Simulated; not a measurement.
# What PBE and B3LYP cost for C2OS

C2OS has 4 atoms, and is taken here as neutral and with spin multiplicity 1. A run at the B3LYP-D4/def2-TZVPP level (135 basis functions) took 1.2 s, on 2 threads of an Intel Xeon 6975P-C (Granite Rapids).

Neighbour distances: S–O 1.64 Å, C–O 1.25 Å, C–C 1.28 Å. Single points, run with an electronic-structure code. Settings: def2-TZVPP (135 functions). Hardware for each run: 2 threads of an Intel Xeon 6975P-C (Granite Rapids).
- PBE-D4: 5.5 s; energy −549.10443 hartree
- r²SCAN-D4: 9.5 s; energy −549.31871 hartree
- B3LYP-D4: 1.2 s; energy −549.45044 hartree
- PBE0-D4: 1.5 s; energy −549.10782 hartree, HOMO–LUMO gap 2.26 eV
- ωB97M-V: 5.0 s; energy −549.35261 hartree

At the same numerical settings on the same kind of machine, r²SCAN-D4 took about 1.7 times as long as PBE-D4, and ωB97M-V about as long.

The B3LYP-D4 run was launched with `dft run in.yaml --threads 2 --pin off --events-out ev --progress --plain --max-ram 4352MiB`.

Each time is the wall time of a single run on a host shared with other jobs, which makes it rough. The program was a development build of December 2026, and later builds may differ in speed. Unless noted, its times include a search for a lower state from other starts. The results hold for the settings shown, and need not be converged.
